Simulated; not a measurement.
# Timings for CH7InMgSi: MP2 and CCSD(T)

CH7InMgSi has 11 atoms, and is taken here as neutral and with spin multiplicity 1. A run at the CCSD(T)/def2-SVP level (111 basis functions) finished in 16 s, on 2 threads of an Arm Neoverse V1. Every run below took under a minute.

Neighbour distances include: Mg–In 3.10 Å, Si–C 1.87 Å, Mg–C 2.26 Å, In–H 2.09 Å. Single points, run with an electronic-structure code. Settings: core potential. Each one ran with 2 threads of an Arm Neoverse V1.

| Method | Basis | Energy (hartree) | Correlation energy (hartree) | Wall time | Notes |
| --- | --- | --- | --- | --- | --- |
| MP2 | def2-TZVPP (253 functions) | −720.51009 | −0.81588 | 8.1 s | 11 frozen orbitals |
| CCSD(T) | def2-SVP (111 functions) | −719.92758 | −0.46002 | 16 s | 11 frozen orbitals |

No cost ratio is given, since the runs differ in settings.

The CCSD(T)/def2-SVP run was launched with `dft run input.yaml --threads 2 --pin off --max-ram 4350MiB --events-out events.jsonl --progress --plain --runs-dir runs`.

Each time is the wall time of a single run on a shared host, where other jobs can slow it. The program was a development build of December 2026, and later builds may differ in speed. Unless noted, its times include a search for a lower state from other starts. The results hold for the settings shown, and need not be converged.
